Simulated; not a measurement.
# C2H6In: results and run times by method

C2H6In (SMILES C.[CH2][In]) has 9 atoms, and is taken here as neutral and with spin multiplicity 2. A run at the r²SCAN-D4/def2-SVP level (84 basis functions) finished in 4.2 s, on 2 threads of an Arm Neoverse N1.

Neighbour distances: In–C 2.27 Å, C–H 1.08 to 1.10 Å. No bond of normal length joins CH4 and CH2In, which come within 3.14 Å. Single points, computed with an electronic-structure code. Settings: unrestricted. Each one ran with 2 threads of an Arm Neoverse N1.
- r²SCAN-D4 (def2-SVP, 84 functions; no search from other starts; core potential): 4.2 s; energy −269.83270 hartree
- HF (STO-3G, 43 functions): 3.3 s; energy −5761.06036 hartree

No ratio is drawn from the two times, since the runs differ in settings.

The r²SCAN-D4/def2-SVP run was launched with `dft run input.yaml --threads 2 --pin off --max-ram 4350MiB --events-out events.jsonl --progress --plain --runs-dir runs`.

Times are wall-clock times, each measured once on a host shared with other jobs, which makes it rough. The times of the program are those of a development build of December 2026. Unless noted, its times include a search for a lower state from other starts. Results belong to these settings; their convergence is not shown here.
